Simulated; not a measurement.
# Timings for CH2OSSn: HF and r²SCAN

CH2OSSn (SMILES O=C[S]#[SnH]) has 6 atoms, and is taken here as neutral and with spin multiplicity 1. A run at the r²SCAN-D4/def2-SVP level (82 basis functions) needed 2.3 s, on 2 threads of an Intel Xeon at 2.5 GHz (Skylake/Cascade Lake). Every run below took under ten seconds.

Neighbour distances include: Sn–S 2.49 Å, C–S 1.73 Å, C–O 1.21 Å, Sn–H 1.85 Å. Single points, computed with an electronic-structure code. Each one ran with 2 threads of an Intel Xeon at 2.5 GHz (Skylake/Cascade Lake).
- r²SCAN-D4 (def2-SVP, 82 functions; no search from other starts; core potential): 2.3 s; energy −726.80872 hartree, HOMO–LUMO gap 2.30 eV
- HF (STO-3G, 48 functions): 1.0 s; energy −6468.83121 hartree

No cost ratio is given, since the runs differ in settings.

The r²SCAN-D4/def2-SVP run was launched with `dft run input.yaml --threads 2 --pin off --max-ram 4350MiB --events-out events.jsonl --progress --plain --runs-dir runs`.

Each time is the wall time of a single run on a host shared with other jobs, which makes it rough. The program was a development build of December 2026, and later builds may differ in speed. Unless noted, its times include a search for a lower state from other starts. The results hold for the settings shown, and need not be converged.
